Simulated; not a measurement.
CHLiPSb: results and run times by method

CHLiPSb (SMILES [Li-]1[C]2=[Sb][PH+]12) has 5 atoms, and is taken here as neutral and with spin multiplicity 1. A run at the r²SCAN-D4/def2-SVP level (72 basis functions) needed 3.9 s, on 1 thread of an Arm Neoverse N1. Every run below took under ten seconds.

Neighbour distances include: Sb–P 2.45 Å, C–Sb 2.01 Å, C–P 1.85 Å, Li–P 2.61 Å. Single points, computed with an electronic-structure code. Hardware for each run: 1 thread of an Arm Neoverse N1.

Method     Basis                    Energy (hartree)  Wall time  Notes
r²SCAN-D4  def2-SVP (72 functions)  −627.65682        3.9 s      no search from other starts; core potential
HF         STO-3G (47 functions)    −6633.49769       1.1 s

No cost ratio is given, since the runs differ in settings.

The r²SCAN-D4/def2-SVP run was launched with:
    dft run input.yaml --threads 1 --pin off --max-ram 2610MiB --events-out events.jsonl --progress --plain --runs-dir runs

Times are wall-clock times, each measured once on a shared host, where other jobs can slow it. The program was a development build of December 2026, and later builds may differ in speed. Unless noted, its times include a search for a lower state from other starts. Results belong to these settings; their convergence is not shown here.
